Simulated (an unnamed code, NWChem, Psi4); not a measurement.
# The cost of calculations on CH4MgO

CH4MgO (SMILES C[O][MgH]) has 7 atoms, and is taken here as neutral and with spin multiplicity 1. A run at the B2PLYP/6-31G** level (66 basis functions) took 7.2 s in Psi4, on 1 thread of an AMD EPYC 9R45 (Zen 5).

Neighbour distances: Mg–O 1.76 Å, C–O 1.38 Å, Mg–H 1.69 Å, C–H 1.10 Å. Single points, run with Psi4 1.11.

| Method | Basis | Energy (hartree) | Correlation energy (hartree) | HOMO–LUMO gap (eV) | Dipole (D) | Wall time | Hardware | Notes |
| --- | --- | --- | --- | --- | --- | --- | --- | --- |
| BP86-D3(BJ) | aug-cc-pCVDZ (126 functions) | −315.85725 | – | – | 0.07 | 14 s | 1 thread, AMD EPYC 7B13 (Zen 3) | unrestricted; density fitting |
| PBE | 3-21G (39 functions) | −313.75549 | – | 4.16 | 1.22 | 11 s | 1 thread, AMD EPYC 7B13 (Zen 3) | also forces |
| HF | def2-SVP (66 functions) | −314.52100 | – | 12.51 | 0.32 | 2.4 s | 1 thread, AMD EPYC 9R45 (Zen 5) | also forces |
| B3LYP | 6-31G* (54 functions) | −315.82624 | – | 6.00 | 0.45 | 8.7 s | 1 thread, Intel Xeon Platinum 8581C (Emerald Rapids) | also forces |
| PBE0 | def2-SVP (66 functions) | −315.42546 | – | 6.58 | 0.23 | 16 s | 1 thread, AMD EPYC 7R43 (Zen 3) |  |
| B2PLYP | 6-31G** (66 functions) | −315.57499 | – | – | – | 7.2 s | 1 thread, AMD EPYC 9R45 (Zen 5) | 3 frozen orbitals; density fitting for correlation |
| CCSD(T) | 3-21G (39 functions) | −313.16416 | −0.26100 | – | – | 3.0 s | 1 thread, Intel Xeon Platinum 8581C (Emerald Rapids) | 3 frozen orbitals |

No ratio to PBE/3-21G is drawn for the higher levels, since the runs differ in hardware and settings.

The geometry is the same as above. Single points, run with NWChem 7.3.0.

| Method | Basis | Energy (hartree) | Dipole (D) | Hardware | Notes |
| --- | --- | --- | --- | --- | --- |
| PBE | 6-311G** (86 functions) | −315.58499 | 0.38 | 1 thread, AMD EPYC 9R45 (Zen 5) |  |
| r²SCAN | pcseg-1 (58 functions) | −315.68388 | 0.08 | 1 thread, Intel Xeon 6975P-C (Granite Rapids) |  |
| B3LYP | 6-31G* (57 functions) | −315.82921 | 0.46 | 1 thread, Intel Xeon Platinum 8488C (Sapphire Rapids) | Cartesian functions; also forces |

No ratio to PBE/6-311G** is drawn for r²SCAN/pcseg-1 or B3LYP/6-31G*, since the runs differ in hardware and settings.

The geometry is the same as above. Single points with forces, computed with the unnamed code. Hardware for each run: 1 thread of an AMD EPYC 7R43 (Zen 3).

| Method | Basis | Energy (hartree) | Correlation energy (hartree) | HOMO–LUMO gap (eV) | Dipole (D) | Notes |
| --- | --- | --- | --- | --- | --- | --- |
| PBE | 3-21G (39 functions) | −313.75549 | – | 4.16 | 1.22 |  |
| CAM-B3LYP | pcseg-2 (135 functions) | −315.83466 | – | 8.74 | 0.17 |  |
| CCSD(T) | 3-21G (39 functions) | −313.16416 | −0.26100 | – | – | 3 frozen orbitals |

No ratio to PBE/3-21G is drawn for CAM-B3LYP/pcseg-2 or CCSD(T)/3-21G, since the runs differ in settings.

The B2PLYP/6-31G** run was launched with `psi4 --qcschema job.json -n 1 --memory 1600MB`.

Times are wall-clock times, each measured once on a host shared with other jobs, which makes it rough. The results hold for the settings shown, and need not be converged.
